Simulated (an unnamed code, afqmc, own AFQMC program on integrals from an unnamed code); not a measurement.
GeSiH2: results and run times by method

GeSiH2 has 4 atoms, and is taken here with a charge of +1 and with spin multiplicity 2. A run at the full CI/STO-3G level (29 basis functions) finished in 1.7 s in the unnamed code, on 1 thread of an Arm Neoverse V2.

Neighbour distances: Ge–Si 2.34 Å, Si–H 1.50 Å. Single points, run with the unnamed code. Each one ran with 1 thread of an Arm Neoverse V2.

Method    Basis                   Energy (hartree)  Correlation energy (hartree)  Wall time  Notes
PBE       cc-pVDZ (55 functions)  −2366.84352       –                             3.1 s      unrestricted
r²SCAN    cc-pVDZ (55 functions)  −2367.26185       –                             12 s       unrestricted
HF        cc-pVDZ (55 functions)  −2365.11288       –                             2.1 s      unrestricted
B3LYP     cc-pVDZ (55 functions)  −2367.37801       –                             2.8 s      unrestricted
PBE0      cc-pVDZ (55 functions)  −2366.92180       –                             2.9 s      unrestricted
ωB97M-V   cc-pVDZ (55 functions)  −2367.16794       –                             12 s       unrestricted
B2PLYP    cc-pVDZ (55 functions)  −2366.76421       –                             3.7 s      19 frozen orbitals; unrestricted
MP2       cc-pVDZ (55 functions)  −2365.24595       −0.13307                      4.4 s      19 frozen orbitals; unrestricted; also forces
RPA@PBE   cc-pVDZ (55 functions)  −2365.37991       −0.29654                      6.5 s      19 frozen orbitals; unrestricted
CCSD(T)   cc-pVDZ (55 functions)  −2365.28921       −0.17633                      10 s       19 frozen orbitals; unrestricted
CCSDT(Q)  cc-pVDZ (55 functions)  −2365.29084       −0.17795                      22 s       19 frozen orbitals; unrestricted
full CI   STO-3G (29 functions)   −2338.34299       –                             1.7 s      19 frozen orbitals; restricted open-shell

No ratio to PBE/cc-pVDZ is drawn for the higher levels, because of different settings or searches for a lower state. CCSDT(Q)/cc-pVDZ lies 1.63 millihartree below CCSD(T)/cc-pVDZ.

Another geometry was used too. Neighbour distances: Ge–Si 2.25 Å, Si–H 1.49 Å. Single point, computed with afqmc (an in-house AFQMC program). Settings: cc-pVDZ (55 functions); unrestricted; 9 correlated electrons; integrals made beforehand. AFQMC/CISD (phaseless, with the CISD trial state; statistical error 0.32 millihartree) result: energy −2365.28593 hartree.

The full CI/STO-3G run was launched with:
    dft run in.yaml --threads 1 --pin off --events-out ev --progress --plain --max-ram 2393MiB

Each time is the wall time of a single run on a shared host, where other jobs can slow it. The unnamed code was a development build of December 2026, and later builds may differ in speed. Unless noted, its times include a search for a lower state from other starts. The results hold for the settings shown, and need not be converged.
